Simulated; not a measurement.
CBrCuO at 2 levels of theory: results, times and hardware

CBrCuO has 4 atoms, and is taken here as neutral and with spin multiplicity 1. A run at the r²SCAN-D4/def2-SVP level (91 basis functions) took 1.4 s, on 2 threads of an Arm Neoverse V2. Every run below took under ten seconds.

Neighbour distances: Cu–Br 2.13 Å, Cu–O 1.78 Å, Cu–C 1.92 Å, C–O 1.16 Å. Single points, run with an electronic-structure code. Hardware for each run: 2 threads of an Arm Neoverse V2.

Method     Basis                    Energy (hartree)  Wall time  Notes
r²SCAN-D4  def2-SVP (91 functions)  −4327.31652       1.4 s      no search from other starts
HF         STO-3G (46 functions)    −4276.13570       1.6 s

No cost ratio is given, since the runs differ in settings.

The r²SCAN-D4/def2-SVP run was launched with:
    dft run input.yaml --threads 2 --pin off --max-ram 4350MiB --events-out events.jsonl --progress --plain --runs-dir runs

Times are wall-clock times, each measured once on a host shared with other jobs, which makes it rough. The times of the program are those of a development build of December 2026. Unless noted, its times include a search for a lower state from other starts. The results hold for the settings shown, and need not be converged.
